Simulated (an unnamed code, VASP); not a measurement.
# Be2Sb3P: results and run times by method

The system is a crystal of composition Be2Sb3P. A relaxation of cell and atoms at the r²SCAN+rVV10 level (6 atoms, 6×6×4 k mesh) needed 85 s in the unnamed code, on 2 threads of an AMD EPYC 7R13 (Zen 3).

Starting cell: 6 atoms, space group P-6m2, edges of 4.853, 4.853 and 6.141 Å, angles of 90°, 90° and 120°, 20.88 Å³ per atom. Relaxation of cell and atoms, run with the unnamed code. Further output: fields on a grid. Settings: plane waves to 500 eV with PAW; a 6×6×4 k mesh; no spin polarisation. r²SCAN+rVV10 took 85 s on 2 threads of an AMD EPYC 7R13 (Zen 3). Result: relaxed volume 21.22 Å³/atom, no gap.

The cell is the same as at the start above. Single point with forces and stress, computed with VASP 6.6.1. Settings: plane waves to 600 eV with PAW (Be, P, Sb); a 6×6×2 k mesh; no spin polarisation; PBEsol with 1 MPI rank on an AMD EPYC (Zen 5). Result: no gap, pressure 0.2 GPa, largest force 0.018 eV/Å.

The r²SCAN+rVV10 run was launched with `dft run input.yaml --threads 2 --pin off --max-ram 29491MiB --backend cpu --events-out ev --progress --plain --runs-dir out`.

Times are wall-clock times, each measured once on a shared host, where other jobs can slow it. The times of the unnamed code are those of a development build of December 2026. The 6×6×2 mesh is coarse. Results belong to these settings; their convergence is not shown here.
